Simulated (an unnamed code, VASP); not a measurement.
# Li2SrNb2O7: results and run times by method

The system is a periodic cell of composition Li2SrNb2O7. A run at the r²SCAN level (24 atoms, 4×4×4 k mesh) took 2.8 min in the unnamed code, on 1 thread of an Arm Neoverse V1.

Cell: 24 atoms, space group Cmcm, edges of 9.597, 9.597 and 5.666 Å, angles of 90°, 90° and 34.4°, 12.29 Å³ per atom. Single points with forces, stress, populations and field gradients, computed with the unnamed code. Settings: a 4×4×4 k mesh; no spin polarisation. Each run used 1 thread of an Arm Neoverse V1.
- PBE (plane waves to 420 eV with PAW; also fields on a grid): 1.7 min; gap 1.74 eV, pressure −4.0 GPa, largest force 0.674 eV/Å
- r²SCAN (plane waves to 500 eV with PAW): 2.8 min; gap 2.12 eV, pressure −7.7 GPa, largest force 0.985 eV/Å

No cost ratio is given, since the runs differ in settings. The forces show that the atoms are well away from equilibrium.

The cell is the same as above. Single point with forces, stress and field gradients, run with VASP 6.6.1. Settings: plane waves to 720 eV with PAW (Li_sv, Nb_sv, O, Sr_sv); a 4×4×4 k mesh; no spin polarisation. r²SCAN result: gap 2.11 eV, pressure −7.8 GPa, largest force 0.954 eV/Å.

The forces show that the atoms are well away from equilibrium.

The r²SCAN (unnamed code) run was launched with `dft run input.yaml --threads 1 --pin off --max-ram 2560MiB --backend cpu --events-out ev --progress --plain --runs-dir out`.

Times are wall-clock times, each measured once on a host shared with other jobs, which makes it rough. The times of the unnamed code are those of a development build of December 2026. Gaps are read on the k mesh, which can miss the band edges. The results hold for the settings shown, and need not be converged.
